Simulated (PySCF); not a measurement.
# How long does PBE0 take for C3H4O2?

C3H4O2 (SMILES [CH]1C[O+]=CO1) has 9 atoms, and is taken here with a charge of +1 and with spin multiplicity 2. A run at the PBE0-D3(BJ)/def2-TZVP level (179 basis functions) finished in 11 s in PySCF, on 1 thread of an Arm Neoverse V1. Every run below took under a minute.

Neighbour distances: C–O 1.27 to 1.47 Å, C–C 1.48 Å, C–H 1.09 to 1.11 Å. Single points, run with PySCF 2.14.0 (with in-house routines). Settings: def2-TZVP (179 functions); unrestricted; density fitting. Each one ran with 1 thread of an Arm Neoverse V1.

| Method | Energy (hartree) | Wall time |
| --- | --- | --- |
| PBE-D3(BJ) | −266.61969 | 16 s |
| HF | −265.44184 | 4.5 s |
| PBE0-D3(BJ) | −266.62347 | 11 s |

On like hardware and at like settings, PBE0-D3(BJ) took about 0.70 times as long as PBE-D3(BJ). A ratio under one can come from fewer iterations or a quieter host.

Times are wall-clock times, each measured once on a host shared with other jobs, which makes it rough. The results hold for the settings shown, and need not be converged.
